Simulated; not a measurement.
CH5BClFGe at 11 levels of theory: results, times and hardware

CH5BClFGe (SMILES C[B](F)[GeH2][Cl]) has 10 atoms, and is taken here as neutral and with spin multiplicity 1. A run at the CCSD(T)/def2-TZVPP level (253 basis functions) took 3.4 min, on 4 threads of an Arm Neoverse V2. Every run below took under five minutes.

Neighbour distances include: Ge–Cl 2.17 Å, B–Ge 2.09 Å, B–F 1.33 Å, B–C 1.55 Å. Single points, computed with an electronic-structure code. Each run used 4 threads of an Arm Neoverse V2.

Method     Basis                       Energy (hartree)  Correlation energy (hartree)  HOMO–LUMO gap (eV)  Dipole (D)  Wall time  Notes
BLYP-D4    def2-TZVPP (253 functions)  −2703.21193       –                             4.29                –           1.9 s
revPBE-D4  def2-TZVPP (253 functions)  −2702.91190       –                             4.31                –           1.9 s
B97M-V     def2-TZVPP (253 functions)  −2702.66695       –                             4.93                –           9.5 s
r²SCAN-D4  def2-TZVPP (253 functions)  −2703.07295       –                             4.84                1.71        4.7 s      also forces
HSE06-D4   def2-TZVPP (253 functions)  −2702.58887       –                             5.73                –           3.4 s
PBE0-D4    def2-TZVPP (253 functions)  −2702.60502       –                             6.51                –           3.1 s
ωB97X-V    def2-TZVPP (253 functions)  −2702.88586       –                             11.05               –           7.5 s
B2PLYP     def2-TZVPP (253 functions)  −2702.57639       –                             –                   –           5.5 s      17 frozen orbitals
MP2        def2-QZVPP (480 functions)  −2701.30743       −1.28887                      –                   –           21 s       17 frozen orbitals
RPA@PBE    def2-TZVPP (253 functions)  −2701.44176       −1.55799                      –                   –           5.0 s      17 frozen orbitals
CCSD(T)    def2-TZVPP (253 functions)  −2701.00055       −1.04390                      –                   –           3.4 min    17 frozen orbitals

On like hardware and at like settings, B2PLYP/def2-TZVPP took about 2.8 times as long as BLYP-D4/def2-TZVPP, RPA@PBE/def2-TZVPP about 2.5 times and CCSD(T)/def2-TZVPP about 100 times. No ratio to BLYP-D4/def2-TZVPP is drawn for r²SCAN-D4/def2-TZVPP or MP2/def2-QZVPP, since the runs differ in settings.

The CCSD(T)/def2-TZVPP run was launched with:
    dft run in.yaml --threads 4 --pin off --events-out ev --progress --plain --max-ram 10444MiB

Times are wall-clock times, each measured once on a host shared with other jobs, which makes it rough. The program was a development build of December 2026, and later builds may differ in speed. Unless noted, its times include a search for a lower state from other starts. Results belong to these settings; their convergence is not shown here.
